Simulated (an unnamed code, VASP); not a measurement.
# WMo at 5 levels of theory: results, times and hardware

The system is a crystal of composition WMo. A run at the HSE06 level (2 atoms, 6×6×4 k mesh) finished in 19 s in the unnamed code, on one NVIDIA H100 GPU and 2 threads of an AMD EPYC 7R13 (Zen 3).

Cell: 2 atoms, space group Cmmm, edges of 2.736, 2.736 and 4.487 Å, angles of 90°, 90° and 109.5°, 15.83 Å³ per atom. Single points with forces and stress, run with the unnamed code. Settings: no spin polarisation.

| Method | Basis | k mesh | Gap (eV) | Pressure (GPa) | Wall time | Hardware | Notes |
| --- | --- | --- | --- | --- | --- | --- | --- |
| PBE | PAW, 420 eV | 6×6×4 | none | 2.0 | 1.2 s | 1 thread, Arm Neoverse V2 |  |
| r²SCAN | PAW, 500 eV | 8×8×4 | none | −0.5 | 9.2 s | 1 thread, Arm Neoverse N1 |  |
| HSE06 | PAW, 420 eV | 6×6×4 | none | −5.1 | 19 s | 1 × NVIDIA H100 + 2 threads, AMD EPYC 7R13 (Zen 3) | also fields on a grid |
| PBE0 | PAW, 420 eV | 6×6×4 | none | −4.9 | 39 s | 2 threads, Intel Xeon at 2.7 GHz |  |

No ratio to PBE is drawn for r²SCAN, HSE06 or PBE0, since the runs differ in hardware and settings.

The starting cell is the same as above. Relaxations of cell and atoms, computed with VASP 6.6.1. Settings: no spin polarisation.

| Method | Basis | k mesh | Relaxed volume (Å³/atom) | Gap (eV) | Hardware |
| --- | --- | --- | --- | --- | --- |
| LDA | PAW (Mo_sv, W_sv), 600 eV | 8×8×6 | 15.32 | none | 1 MPI rank, Intel Xeon Platinum 8488C (Sapphire Rapids) |
| r²SCAN | PAW (Mo_sv, W_sv), 550 eV | 22×22×12 | 15.84 | none | 1 MPI rank, AMD EPYC (Zen 5) |

Each step of the r²SCAN (VASP) run was launched with `mpirun -np 1 vasp_std > vasp.out`.

Times are wall-clock times, each measured once on a shared host, where other jobs can slow it. Other jobs may have used the GPU too. The unnamed code was a development build of December 2026, and later builds may differ in speed. The results hold for the settings shown, and need not be converged.
